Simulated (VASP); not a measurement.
# AmAs at 2 levels of theory: results, times and hardware

The system is a crystal of composition AmAs. A run at the HSE06 level (2 atoms, 6×6×6 k mesh) took 64 min in VASP, with 4 MPI ranks on an Intel Xeon Platinum 8259CL (Cascade Lake).

Cell: 2 atoms, space group Fm-3m, edges of 4.293 Å, angles of 60°, 27.98 Å³ per atom. Single points with populations, run with VASP 6.6.1. Settings: a 6×6×6 k mesh; spin-polarised.

| Method | Basis | Gap (eV) | Pressure (GPa) | Net moment (μB) | Wall time | Hardware | Notes |
| --- | --- | --- | --- | --- | --- | --- | --- |
| PBE+U | PAW (Am, As), 500 eV | none | −0.6 | 6.45 | 36 s | 1 MPI rank, Intel Xeon Platinum 8375C (Ice Lake) | U = 4 eV on Am |
| HSE06 | PAW (Am, As), 450 eV | none | −3.7 | 6.03 | 64 min | 4 MPI ranks, Intel Xeon Platinum 8259CL (Cascade Lake) |  |

No ratio is drawn from the two times, since the runs differ in hardware and settings. The time of HSE06 includes a first step with PBE, which took 24 s.

Each step of the HSE06 run was launched with `mpirun -np 4 vasp_std > vasp.out`.

Times are wall-clock times, each measured once on a shared host, where other jobs can slow it. Some runs may not have reached the lowest state. Results belong to these settings; their convergence is not shown here.
